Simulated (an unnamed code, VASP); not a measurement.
# Cu3: results and run times by method

The system is a slab of composition Cu3.

Cell: 3 atoms, edges of 2.567, 2.567 and 19.630 Å, angles of 90°. Single points with forces and stress, run with VASP 6.6.1. Settings: plane waves to 520 eV with PAW (Cu); a 14×14×1 k mesh; no spin polarisation.

| Method | Gap (eV) | Largest force (eV/Å) | Wall time | Hardware | Notes |
| --- | --- | --- | --- | --- | --- |
| PBE | none | 0.030 | 2.0 min | 1 MPI rank, Intel Xeon 6975P-C (Granite Rapids) |  |
| PBEsol+U | none | 0.393 | 4.6 min | 1 MPI rank, Intel Xeon Platinum 8259CL (Cascade Lake) | U = 5 eV on Cu |

No cost ratio is given, since the runs differ in hardware and settings.

Another structure of this composition: 3 atoms, edges of 2.456, 2.456 and 21.033 Å, angles of 90°, 90° and 120°. Single point with forces and fields on a grid, run with the unnamed code. Settings: plane waves to 500 eV with PAW (an earlier set); a 15×15×1 k mesh; no spin polarisation; r²SCAN. Result: no gap.

The r²SCAN run was launched with `dft run input.yaml --threads 2 --pin off --max-ram 5120MiB --backend cpu --events-out ev --progress --plain --runs-dir out`.

Each time is the wall time of a single run on a shared host, where other jobs can slow it. Results belong to these settings; their convergence is not shown here.
